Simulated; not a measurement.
# Li4ZrZn3: results and run times by method

The system is a crystal of composition Li4ZrZn3. A run at the r²SCAN level (8 atoms, 12×8×4 k mesh) needed 78 s, on 1 thread of an Arm Neoverse V2. Every run below took under five minutes.

Cell: 8 atoms, space group Pmmm, edges of 2.708, 4.282 and 11.141 Å, angles of 90°, 16.15 Å³ per atom. Single points with forces and stress, run with an electronic-structure code. Settings: no spin polarisation. Hardware for each run: 1 thread of an Arm Neoverse V2.

| Method | Basis | k mesh | Gap (eV) | Pressure (GPa) | Largest force (eV/Å) | Wall time |
| --- | --- | --- | --- | --- | --- | --- |
| PBE | PAW, 420 eV | 8×6×2 | none | 0.1 | 0.048 | 13 s |
| r²SCAN | PAW, 500 eV | 12×8×4 | none | −1.0 | 0.090 | 78 s |

No cost ratio is given, since the runs differ in settings.

The r²SCAN run was launched with `dft run input.yaml --threads 1 --pin off --max-ram 2560MiB --backend cpu --events-out ev --progress --plain --runs-dir out`.

Times are wall-clock times, each measured once on a host shared with other jobs, which makes it rough. The program was a development build of December 2026, and later builds may differ in speed. Results belong to these settings; their convergence is not shown here.
